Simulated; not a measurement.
# What HF and r²SCAN cost for CH2AlBSb

CH2AlBSb (SMILES [BH]1[CH]2[Sb][Al]12) has 6 atoms, and is taken here as neutral and with spin multiplicity 2. A run at the r²SCAN-D4/def2-SVP level (82 basis functions) finished in 13 s, on 1 thread of an AMD EPYC (Zen 3).

Neighbour distances include: Al–Sb 2.58 Å, C–Sb 2.14 Å, Al–C 2.25 Å, Al–B 2.01 Å. Single points, computed with an electronic-structure code. Settings: unrestricted. Each one ran with 1 thread of an AMD EPYC (Zen 3).

| Method | Basis | Energy (hartree) | Wall time | Notes |
| --- | --- | --- | --- | --- |
| r²SCAN-D4 | def2-SVP (82 functions) | −546.67415 | 13 s | no search from other starts; core potential |
| HF | STO-3G (48 functions) | −6553.21378 | 18 s |  |

No ratio is drawn from the two times, since the runs differ in settings. ⟨S²⟩ of the unrestricted determinant reaches 1.13, against 0.75 for a pure spin state.

The r²SCAN-D4/def2-SVP run was launched with `dft run input.yaml --threads 1 --pin off --max-ram 2610MiB --events-out events.jsonl --progress --plain --runs-dir runs`.

Times are wall-clock times, each measured once on a shared host, where other jobs can slow it. The times of the program are those of a development build of December 2026. Unless noted, its times include a search for a lower state from other starts. The results hold for the settings shown, and need not be converged.
